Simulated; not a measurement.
# Timings for TaS3: PBE and r²SCAN

The system is a crystal of composition TaS3. A relaxation of cell and atoms at the r²SCAN level (8 atoms, 4×4×4 k mesh) took 2.7 min, on 1 thread of an Arm Neoverse V2. Every run below took under five minutes.

Starting cell: 8 atoms, space group Pm-3n, edges of 5.490 Å, angles of 90°, 20.68 Å³ per atom. Relaxations of cell and atoms, run with an electronic-structure code. Settings: a 4×4×4 k mesh. Each one ran with 1 thread of an Arm Neoverse V2.

| Method | Basis | Relaxed volume (Å³/atom) | Gap (eV) | Wall time | Notes |
| --- | --- | --- | --- | --- | --- |
| PBE | PAW, 420 eV | 15.20 | none | 16 s | no spin polarisation |
| r²SCAN | PAW, 500 eV | 15.11 | none | 2.7 min | spin-polarised; also populations |

No ratio is drawn from the two times, since the runs differ in settings.

The r²SCAN run was launched with `dft run input.yaml --threads 1 --pin off --max-ram 3072MiB --backend cpu --events-out ev --progress --plain --runs-dir out`.

Each time is the wall time of a single run on a host shared with other jobs, which makes it rough. The times of the program are those of a development build of December 2026. Some runs may not have reached the lowest state. Results belong to these settings; their convergence is not shown here.
